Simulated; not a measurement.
# Timings for CH5O2Y: wPBEh and PBE0

CH5O2Y has 9 atoms, and is taken here with a charge of +1 and with spin multiplicity 2. A run at the PBE0/def2-TZVPD level (202 basis functions) needed 8.1 s, on 2 threads of an Arm Neoverse V1.

Neighbour distances: Y–O 2.02 Å, Y–C 2.38 Å, O–H 0.96 Å, C–H 1.11 Å. Single point, computed with an electronic-structure code. Settings: def2-TZVPD (202 functions); unrestricted; core potential. PBE0 took 8.1 s on 2 threads of an Arm Neoverse V1. Result: energy −229.55721 hartree.

Another geometry was used too. Neighbour distances: Y–O 2.02 Å, Y–C 2.38 Å, O–H 0.95 Å, C–H 1.10 Å. Single point, run with an electronic-structure code. Settings: ANO-RCC-VTZP (228 functions); unrestricted. wPBEh took 20 s on 4 threads of an Arm Neoverse V1. Result: energy −3576.04385 hartree.

The PBE0/def2-TZVPD run was launched with `dft run input.yaml --threads 2 --pin off --max-ram 5220MiB --events-out events.jsonl --progress --plain --runs-dir runs`.

Times are wall-clock times, each measured once on a host shared with other jobs, which makes it rough. The program was a development build of December 2026, and later builds may differ in speed. Unless noted, its times include a search for a lower state from other starts. The results hold for the settings shown, and need not be converged.
